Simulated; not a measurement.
What PBE and r²SCAN cost for NaSr

The system is a periodic cell of composition NaSr. A run at the r²SCAN level (2 atoms, 14×14×10 k mesh) took 56 s, on 1 thread of an Intel Xeon Platinum 8488C (Sapphire Rapids). Every run below took under a minute.

Cell: 2 atoms, edges of 4.520, 4.520 and 4.484 Å, angles of 90°, 45.80 Å³ per atom. Single points with forces, stress, bands on a path, DOS, Bader charges and populations, computed with an electronic-structure code. Settings: a 14×14×10 k mesh; no spin polarisation. Each run used 1 thread of an Intel Xeon Platinum 8488C (Sapphire Rapids).

Method  Basis        Gap (eV)  Pressure (GPa)  Wall time  Notes
PBE     PAW, 420 eV  none      0.0             30 s       also fields on a grid
r²SCAN  PAW, 500 eV  none      0.3             56 s

No cost ratio is given, since the runs differ in settings.

The r²SCAN run was launched with:
    dft run input.yaml --threads 1 --pin off --max-ram 2560MiB --backend cpu --events-out ev --progress --plain --runs-dir out

Each time is the wall time of a single run on a host shared with other jobs, which makes it rough. The times of the program are those of a development build of December 2026. Results belong to these settings; their convergence is not shown here.
